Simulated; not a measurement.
# The cost of calculations on CCaP

CCaP (SMILES [C]1=[P][Ca]1) has 3 atoms, and is taken here as neutral and with spin multiplicity 2. A run at the r²SCAN-D4/def2-SVP level (56 basis functions) took 4.2 s, on 2 threads of an Arm Neoverse N1. Every run below took under ten seconds.

Neighbour distances: Ca–P 3.02 Å, Ca–C 2.30 Å, C–P 1.59 Å. Single points, run with an electronic-structure code. Settings: unrestricted. Each one ran with 2 threads of an Arm Neoverse N1.

| Method | Basis | Energy (hartree) | Wall time | Notes |
| --- | --- | --- | --- | --- |
| r²SCAN-D4 | def2-SVP (56 functions) | −1056.65945 | 4.2 s | no search from other starts |
| HF | STO-3G (27 functions) | −1044.17915 | 0.56 s |  |

No ratio is drawn from the two times, since the runs differ in settings. ⟨S²⟩ of the unrestricted determinant reaches 1.51, against 0.75 for a pure spin state.

The r²SCAN-D4/def2-SVP run was launched with `dft run input.yaml --threads 2 --pin off --max-ram 4350MiB --events-out events.jsonl --progress --plain --runs-dir runs`.

Times are wall-clock times, each measured once on a shared host, where other jobs can slow it. The times of the program are those of a development build of December 2026. Unless noted, its times include a search for a lower state from other starts. Results belong to these settings; their convergence is not shown here.
